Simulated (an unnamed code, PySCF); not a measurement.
# C4H4FN at 5 levels of theory: results, times and hardware

C4H4FN (SMILES N#CC1(F)CC1) has 10 atoms, and is taken here as neutral and with spin multiplicity 1. A run at the CCSD(T)/def2-SVP level (104 basis functions) needed 14 s in the unnamed code, on 2 threads of an Intel Xeon Platinum 8259CL (Cascade Lake).

Neighbour distances: C–F 1.37 Å, C–N 1.16 Å, C–C 1.45 to 1.51 Å, C–H 1.09 Å. Single points, computed with the unnamed code. Each one ran with 2 threads of an Intel Xeon Platinum 8259CL (Cascade Lake).

| Method | Basis | Energy (hartree) | Correlation energy (hartree) | Wall time | Notes |
| --- | --- | --- | --- | --- | --- |
| MP2 | def2-TZVPP (242 functions) | −308.82671 | −1.07405 | 10 s | 6 frozen orbitals |
| CCSD(T) | def2-SVP (104 functions) | −308.32229 | −0.92974 | 14 s | 6 frozen orbitals |

No ratio is drawn from the two times, since the runs differ in settings.

Another geometry was used too. Neighbour distances: C–F 1.37 Å, C–N 1.17 Å, C–C 1.45 to 1.51 Å, C–H 1.10 Å. Single points, run with PySCF 2.14.0 (with in-house routines). Settings: def2-TZVP (210 functions); density fitting. Each run used 1 thread of an Arm Neoverse V2.

| Method | Energy (hartree) | HOMO–LUMO gap (eV) | Dipole (D) |
| --- | --- | --- | --- |
| BP86 | −309.48423 | 5.83 | 3.96 |
| ωB97X-D3(BJ) | −309.58014 | 12.98 | 4.02 |

Another geometry was used too. Neighbour distances: C–F 1.37 Å, C–N 1.14 Å, C–C 1.43 to 1.51 Å, C–H 1.08 Å. Single point, run with the unnamed code. Settings: def2-SVP (104 functions); no search from other starts. r²SCAN-D4 took 1.2 s on 2 threads of an Intel Xeon Platinum 8488C (Sapphire Rapids). Result: energy −308.96207 hartree.

The CCSD(T)/def2-SVP run was launched with `dft run input.yaml --threads 2 --pin off --max-ram 5220MiB --events-out events.jsonl --progress --plain --runs-dir runs`.

Each time is the wall time of a single run on a shared host, where other jobs can slow it. The unnamed code was a development build of December 2026, and later builds may differ in speed. Unless noted, its times include a search for a lower state from other starts. Results belong to these settings; their convergence is not shown here.
